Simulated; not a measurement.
# How long does CCSD(T) take for Ga3Al4?

Ga3Al4 has 7 atoms, and is taken here with a charge of +1 and with spin multiplicity 1. A run at the CCSD(T)/def2-SVP level (168 basis functions) took 41 s, on 4 threads of an Arm Neoverse V1, building on an earlier run. Every run below took under a minute.

Neighbour distances: Ga–Ga 2.57 Å, Ga–Al 2.58 to 2.59 Å, Al–Al 2.60 to 2.75 Å. Single points, run with an electronic-structure code. Settings: no search from other starts. Hardware for each run: 4 threads of an Arm Neoverse V1.

| Method | Basis | Energy (hartree) | Correlation energy (hartree) | HOMO–LUMO gap (eV) | Wall time | Notes |
| --- | --- | --- | --- | --- | --- | --- |
| PBE-D4 | def2-TZVP (292 functions) | −6742.81833 | – | 1.81 | 9.0 s | started from an earlier run; also forces |
| B97M-V | def2-TZVP (292 functions) | −6742.83211 | – | 1.97 | 33 s | started from an earlier run |
| r²SCAN-D4 | def2-TZVP (292 functions) | −6744.04479 | – | 2.04 | 18 s | started from an earlier run |
| HF | STO-3G (90 functions) | −6658.41576 | – | 5.87 | 7.5 s |  |
| CAM-B3LYP-D4 | def2-TZVP (292 functions) | −6744.48423 | – | 4.55 | 21 s | started from an earlier run |
| PBE0-D4 | def2-TZVP (292 functions) | −6742.98662 | – | 2.95 | 19 s | started from an earlier run |
| PBE-QIDH | def2-TZVP (292 functions) | −6741.59361 | – | – | 25 s | 47 frozen orbitals; started from an earlier run |
| MP2 | def2-TZVP (292 functions) | −6738.24380 | −1.03862 | – | 19 s | 47 frozen orbitals; started from an earlier run |
| CCSD(T) | def2-SVP (168 functions) | −6737.06867 | −0.95810 | – | 41 s | 47 frozen orbitals; started from an earlier run |

No ratio to PBE-D4/def2-TZVP is drawn for the higher levels, since the runs differ in settings.

The CCSD(T)/def2-SVP run was launched with `dft run in.yaml --threads 4 --pin off --events-out ev --progress --plain --max-ram 4787MiB`.

Each time is the wall time of a single run on a shared host, where other jobs can slow it. The program was a development build of December 2026, and later builds may differ in speed. The results hold for the settings shown, and need not be converged.
